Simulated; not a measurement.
# WH4O4F2 at 11 levels of theory: results, times and hardware

WH4O4F2 (SMILES [OH][W]([OH])([OH])([OH])([F])[F]) has 11 atoms, and is taken here as neutral and with spin multiplicity 1. A run at the CCSD(T)/def2-SVP level (136 basis functions) finished in 35 s, on 8 threads of an AMD EPYC. Every run below took under a minute.

Neighbour distances: W–F 1.89 to 1.91 Å, W–O 1.86 to 1.88 Å, O–H 0.96 Å. Single points, computed with an electronic-structure code. Settings: core potential. Each run used 8 threads of an AMD EPYC.

| Method | Basis | Energy (hartree) | Correlation energy (hartree) | HOMO–LUMO gap (eV) | Dipole (D) | Wall time | Notes |
| --- | --- | --- | --- | --- | --- | --- | --- |
| BLYP-D4 | def2-TZVPP (298 functions) | −570.55195 | – | 4.47 | – | 3.1 s |  |
| revPBE-D4 | def2-TZVPP (298 functions) | −570.52115 | – | 4.49 | – | 3.2 s |  |
| B97M-V | def2-TZVPP (298 functions) | −570.42870 | – | 5.03 | – | 8.1 s |  |
| r²SCAN-D4 | def2-TZVPP (298 functions) | −570.41992 | – | 4.91 | 1.33 | 5.5 s | also forces |
| BHLYP-D4 | def2-TZVPP (298 functions) | −570.21130 | – | 9.38 | – | 4.9 s |  |
| HSE06-D4 | def2-TZVPP (298 functions) | −570.04183 | – | 6.09 | – | 5.5 s |  |
| PBE0-D4 | def2-TZVPP (298 functions) | −570.06412 | – | 6.88 | – | 5.5 s |  |
| PBE-QIDH | def2-TZVPP (298 functions) | −569.89067 | – | – | – | 9.0 s | 6 frozen orbitals |
| MP2 | def2-TZVPP (298 functions) | −569.47206 | −1.98471 | – | – | 7.5 s | 6 frozen orbitals |
| RPA@PBE | def2-TZVPP (298 functions) | −570.26679 | −2.91831 | – | – | 12 s | 6 frozen orbitals |
| CCSD(T) | def2-SVP (136 functions) | −568.34908 | −1.54356 | – | – | 35 s | 6 frozen orbitals |

On like hardware and at like settings, PBE-QIDH/def2-TZVPP took about 2.9 times as long as BLYP-D4/def2-TZVPP, MP2/def2-TZVPP about 2.4 times and RPA@PBE/def2-TZVPP about 3.9 times. No ratio to BLYP-D4/def2-TZVPP is drawn for r²SCAN-D4/def2-TZVPP or CCSD(T)/def2-SVP, since the runs differ in settings.

The CCSD(T)/def2-SVP run was launched with `dft run in.yaml --threads 8 --pin off --events-out ev --progress --plain --max-ram 20889MiB`.

Each time is the wall time of a single run on a shared host, where other jobs can slow it. The times of the program are those of a development build of December 2026. Unless noted, its times include a search for a lower state from other starts. Results belong to these settings; their convergence is not shown here.
